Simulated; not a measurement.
Ge2H7F at 2 levels of theory: results, times and hardware

Ge2H7F has 10 atoms, and is taken here as neutral and with spin multiplicity 1. A geometry optimisation at the B3LYP/def2-mTZVP level (112 basis functions) took 58 s, on 4 threads of an Arm Neoverse V1.

Neighbour distances at the start: Ge–Ge 2.46 Å, Ge–F 1.72 Å, Ge–H 1.54 to 1.55 Å, H–H 0.71 Å. No bond of normal length joins Ge2H5F and H2, which come within 2.13 Å. Geometry optimisation, computed with an electronic-structure code. Settings: def2-mTZVP (112 functions). B3LYP took 58 s on 4 threads of an Arm Neoverse V1. Result: energy −4258.19539 hartree, dipole 2.55 D.

Neighbour distances at the start: Ge–Ge 2.41 Å, Ge–F 1.78 Å, Ge–H 1.55 to 1.56 Å, H–H 0.72 Å. No bond of normal length joins Ge2H5F and H2, which come within 2.20 Å. Geometry optimisation, computed with an electronic-structure code. Settings: def2-SVP (113 functions). PBE took 18 s on 2 threads of an Intel Xeon 6975P-C (Granite Rapids). Result: energy −4256.70176 hartree, dipole 2.17 D.

The B3LYP/def2-mTZVP run was launched with:
    dft run input.yaml --threads 4 --pin off --max-ram 5120MiB --backend cpu --events-out ev --progress --plain --runs-dir out

Times are wall-clock times, each measured once on a shared host, where other jobs can slow it. The program was a development build of December 2026, and later builds may differ in speed. Unless noted, its times include a search for a lower state from other starts. Results belong to these settings; their convergence is not shown here.
